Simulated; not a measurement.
# The cost of calculations on CuN2H6Cl2

CuN2H6Cl2 has 11 atoms, and is taken here with a charge of +1 and with spin multiplicity 1. A run at the B2PLYP/def2-TZVP level (217 basis functions) took 7.0 s, on 4 threads of an Arm Neoverse V2, building on an earlier run. Every run below took under ten seconds.

Neighbour distances: Cu–Cl 2.23 Å, Cu–N 2.08 Å, N–H 1.02 to 1.03 Å. Single points, computed with an electronic-structure code. Settings: def2-TZVP (217 functions); no search from other starts. Hardware for each run: 4 threads of an Arm Neoverse V2.

| Method | Energy (hartree) | HOMO–LUMO gap (eV) | Wall time | Notes |
| --- | --- | --- | --- | --- |
| PBE-D4 | −2673.18676 | 0.46 | 2.8 s | started from an earlier run |
| PBE0-D4 | −2673.23582 | 2.49 | 4.9 s |  |
| B2PLYP | −2673.25701 | – | 7.0 s | 21 frozen orbitals; started from an earlier run |

No ratio to PBE-D4 is drawn for PBE0-D4 or B2PLYP, because of different settings or a start from an earlier run.

The B2PLYP run was launched with `dft run in.yaml --threads 4 --pin off --events-out ev --progress --plain --max-ram 4787MiB`.

Each time is the wall time of a single run on a shared host, where other jobs can slow it. The times of the program are those of a development build of December 2026. The results hold for the settings shown, and need not be converged.
